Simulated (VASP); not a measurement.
# What PBE and HSE06 cost for AcS

The system is a crystal of composition AcS. A run at the HSE06 level (2 atoms, 6×6×6 k mesh) took 38 min in VASP, with 1 MPI rank on an Intel Xeon.

Cell: 2 atoms, space group P-6m2, edges of 4.097, 4.097 and 3.990 Å, angles of 90°, 90° and 120°, 28.99 Å³ per atom. Single points with forces and stress, run with VASP 6.6.1. Settings: no spin polarisation.
- PBE (plane waves to 500 eV with PAW (Ac, S); 10×10×8 mesh): 47 s with 1 MPI rank on an AMD EPYC (Zen 5); no gap, pressure −0.1 GPa
- r²SCAN (plane waves to 800 eV with PAW (Ac, S); 10×10×8 mesh): 6.2 min with 1 MPI rank on an AMD EPYC (Zen 5); no gap, pressure 0.3 GPa
- HSE06 (plane waves to 400 eV with PAW (Ac, S); 6×6×6 mesh; also fields on a grid): 38 min with 1 MPI rank on an Intel Xeon; no gap, pressure −0.9 GPa

No ratio to PBE is drawn for r²SCAN or HSE06, since the runs differ in hardware or settings. The times of r²SCAN and HSE06 include a first step with PBE, which took 74 s and 16 s.

Each step of the HSE06 run was launched with `mpirun -np 1 vasp_std > vasp.out`.

Each time is the wall time of a single run on a shared host, where other jobs can slow it. Results belong to these settings; their convergence is not shown here.
